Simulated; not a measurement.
# Timings for Zn32HSe32: PBE, HSE06 and more

The system is a supercell of composition Zn32HSe32. A run at the HSE06 level (65 atoms, 1×1×1 shifted k mesh) took 2.1 min, on one NVIDIA GB300 GPU and 8 threads of an Arm Neoverse V2. Every run below took under five minutes.

Cell: 65 atoms, edges of 11.267 Å, angles of 90°, 22.00 Å³ per atom. Single points with forces and populations, run with an electronic-structure code. Settings: spin-polarised.
- PBE (plane waves to 420 eV with PAW; 1×1×1 shifted mesh; symmetry off; also analysis of states): 17 s on one NVIDIA H100 GPU and 2 threads of an AMD EPYC 7R13 (Zen 3); gap 1.37 eV, largest force 0.043 eV/Å, net moment 1.00 μB
- PBEsol (plane waves to 420 eV with PAW; 3×3×3 mesh; also stress): 37 s on one NVIDIA H100 GPU and 2 threads of an AMD EPYC 7R13 (Zen 3); gap 0.48 eV, largest force 0.071 eV/Å, net moment 1.00 μB
- r²SCAN (plane waves to 500 eV with PAW; 1×1×1 shifted mesh; symmetry off; also analysis of states): 31 s on one NVIDIA H100 GPU and 2 threads of an AMD EPYC 7R13 (Zen 3); gap 2.15 eV, largest force 0.129 eV/Å, net moment 1.00 μB
- HSE06 (plane waves to 420 eV with PAW; 1×1×1 shifted mesh; symmetry off; also analysis of states): 2.1 min on one NVIDIA GB300 GPU and 8 threads of an Arm Neoverse V2; largest force 0.122 eV/Å

No ratio to PBE is drawn for r²SCAN or HSE06, since the runs differ in hardware or settings. At one k point in this cell, the results of HSE06 may be off.

The HSE06 run was launched with `dft run in.yaml --threads 8 --pin off --max-ram 118750MiB --runs-dir r --events-out ev --progress --plain --backend cuda --devices 0,`.

Each time is the wall time of a single run on a shared host, where other jobs can slow it. Other jobs may have used the GPU too. The times of the program are those of a development build of December 2026. With spin, its times can include a search for a lower state. Gaps lie between the cell's highest filled and lowest empty level on the k mesh. Results belong to these settings; their convergence is not shown here.
